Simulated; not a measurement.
# Timings for AlSiNH8O3: HF and r²SCAN

AlSiNH8O3 has 14 atoms, and is taken here as neutral and with spin multiplicity 1. A run at the r²SCAN-D4/def2-SVP level (132 basis functions) needed 3.3 s, on 2 threads of an Arm Neoverse V1. Every run below took under ten seconds.

Neighbour distances include: Al–Si 2.46 Å, Si–O 1.61 Å, Al–O 1.65 to 1.68 Å, N–O 1.41 Å. No bond of normal length joins AlSiNH6O3, H and H, which come within 0.79 Å. Single points, computed with an electronic-structure code. Each run used 2 threads of an Arm Neoverse V1.

| Method | Basis | Energy (hartree) | HOMO–LUMO gap (eV) | Wall time | Notes |
| --- | --- | --- | --- | --- | --- |
| r²SCAN-D4 | def2-SVP (132 functions) | −816.54589 | 2.16 | 3.3 s | no search from other starts |
| HF | STO-3G (46 functions) | −804.40173 | – | 0.26 s |  |

No cost ratio is given, since the runs differ in settings.

The r²SCAN-D4/def2-SVP run was launched with `dft run input.yaml --threads 2 --pin off --max-ram 6090MiB --events-out events.jsonl --progress --plain --runs-dir runs`.

Each time is the wall time of a single run on a host shared with other jobs, which makes it rough. The program was a development build of December 2026, and later builds may differ in speed. Unless noted, its times include a search for a lower state from other starts. Results belong to these settings; their convergence is not shown here.
